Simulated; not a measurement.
# What PBE and CAM-B3LYP cost for C2H12BPSi2

C2H12BPSi2 (SMILES CC([SiH3])B([SiH3])P) has 18 atoms, and is taken here as neutral and with spin multiplicity 1. A geometry optimisation at the CAM-B3LYP-D4/STO-3G level (54 basis functions) finished in 90 s, on 1 thread of an Intel Xeon Platinum 8375C (Ice Lake). Every run below took under five minutes.

Neighbour distances at the start include: Si–C 1.86 Å, B–P 1.97 Å, B–Si 2.00 Å, C–C 1.53 Å. Geometry optimisations, computed with an electronic-structure code.
- PBE-D4 (6-31G, 90 functions): 2.7 min on 1 thread of an Arm Neoverse V1; energy −1027.82335 hartree, dipole 1.89 D
- CAM-B3LYP-D4 (STO-3G, 54 functions): 90 s on 1 thread of an Intel Xeon Platinum 8375C (Ice Lake); energy −1016.68590 hartree, dipole 0.84 D

No ratio is drawn from the two times, since the runs differ in hardware and settings.

The CAM-B3LYP-D4/STO-3G run was launched with `dft run input.yaml --threads 1 --pin off --max-ram 2048MiB --backend cpu --events-out ev --progress --plain --runs-dir out`.

Each time is the wall time of a single run on a host shared with other jobs, which makes it rough. The program was a development build of December 2026, and later builds may differ in speed. Unless noted, its times include a search for a lower state from other starts. The results hold for the settings shown, and need not be converged.
